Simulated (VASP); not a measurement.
# What PBE and r²SCAN cost for TiCo14

The system is a slab of composition TiCo14. A run at the r²SCAN level (15 atoms, 9×9×1 k mesh) needed 2.7 h in VASP, with 1 MPI rank on an Intel Xeon.

Cell: 15 atoms, edges of 4.289, 4.289 and 19.993 Å, angles of 90°, 90° and 120°. Single point with forces, stress and populations, run with VASP 6.6.1. Settings: plane waves to 580 eV with PAW (Co, Ti_sv); a 9×9×1 k mesh; spin-polarised. r²SCAN took 2.7 h with 1 MPI rank on an Intel Xeon. Result: no gap, largest force 0.021 eV/Å, net moment 22.85 μB.

The time of r²SCAN includes a first step with PBE, which took 54 min.

Another structure of this composition: 15 atoms, edges of 4.322, 4.322 and 20.053 Å, angles of 90°, 90° and 120°. Single point with forces, stress, populations and fields on a grid, computed with VASP 6.6.1. Settings: plane waves to 520 eV with PAW (Co, Ti_sv); a 9×9×1 k mesh; spin-polarised. PBE took 43 min with 1 MPI rank on an AMD EPYC (Zen 5). Result: no gap, largest force 0.031 eV/Å, net moment 20.40 μB.

Each step of the r²SCAN run was launched with `mpirun -np 1 vasp_std > vasp.out`.

Times are wall-clock times, each measured once on a host shared with other jobs, which makes it rough. Results belong to these settings; their convergence is not shown here.
